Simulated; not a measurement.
# Timings for KBCl3: PBE, CCSD(T) and more

KBCl3 has 5 atoms, and is taken here with a charge of +1 and with spin multiplicity 1. A run at the CCSD(T)/def2-TZVPPD level (226 basis functions) finished in 38 s, on 4 threads of an Arm Neoverse V1. Every run below took under a minute.

Neighbour distances: K–Cl 2.97 Å, K–B 3.47 Å, B–Cl 1.70 to 1.76 Å. Single points, run with an electronic-structure code. Settings: def2-TZVPPD (226 functions). Each run used 4 threads of an Arm Neoverse V1.

| Method | Energy (hartree) | Correlation energy (hartree) | HOMO–LUMO gap (eV) | Wall time | Notes |
| --- | --- | --- | --- | --- | --- |
| PBE-D4 | −2004.56900 | – | – | 2.8 s |  |
| r²SCAN-D4 | −2005.24645 | – | – | 6.5 s |  |
| B3LYP-D4 | −2005.44845 | – | – | 4.8 s |  |
| PBE0-D4 | −2004.73214 | – | 7.41 | 4.6 s |  |
| ωB97M-V | −2005.28866 | – | – | 14 s |  |
| CCSD(T) | −2003.27732 | −0.91258 | – | 38 s | 21 frozen orbitals |

With matching settings and hardware, r²SCAN-D4 took about 2.4 times as long as PBE-D4, ωB97M-V about 4.9 times and CCSD(T) about 14 times.

The CCSD(T) run was launched with `dft run in.yaml --threads 4 --pin off --events-out ev --progress --plain --max-ram 9574MiB`.

Times are wall-clock times, each measured once on a shared host, where other jobs can slow it. The times of the program are those of a development build of December 2026. Unless noted, its times include a search for a lower state from other starts. Results belong to these settings; their convergence is not shown here.
